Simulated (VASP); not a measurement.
# Timings for Cr2AlC: PBE, r²SCAN and more

The system is a crystal of composition Cr2AlC. A relaxation of cell and atoms at the r²SCAN level (8 atoms, 15×15×4 k mesh) needed 64 min in VASP, with 1 MPI rank on an Intel Xeon (Emerald Rapids).

Starting cell: 8 atoms, space group P6_3/mmc, edges of 2.825, 2.825 and 12.601 Å, angles of 90°, 90° and 120°, 10.89 Å³ per atom. Relaxations of cell and atoms, computed with VASP 6.6.1. Settings: no spin polarisation.
- LDA (plane waves to 600 eV with PAW (Al, C, Cr_pv); 15×15×3 mesh): 3.0 min with 2 MPI ranks on an Intel Xeon 6975P-C (Granite Rapids); relaxed volume 10.53 Å³/atom, no gap
- PBE (plane waves to 600 eV with PAW (Al, C, Cr_pv); 15×15×3 mesh): 3.3 min with 2 MPI ranks on an Intel Xeon 6975P-C (Granite Rapids); relaxed volume 11.09 Å³/atom, no gap
- r²SCAN (plane waves to 660 eV with PAW (Al, C, Cr_pv); 15×15×4 mesh): 64 min with 1 MPI rank on an Intel Xeon (Emerald Rapids); relaxed volume 10.89 Å³/atom, no gap

No ratio to PBE is drawn for r²SCAN, since the runs differ in hardware and settings. The time of r²SCAN includes a first relaxation with PBE, which took 15 min.

Each step of the r²SCAN run was launched with `mpirun -np 1 vasp_std > vasp.out`.

Times are wall-clock times, each measured once on a host shared with other jobs, which makes it rough. The results hold for the settings shown, and need not be converged.
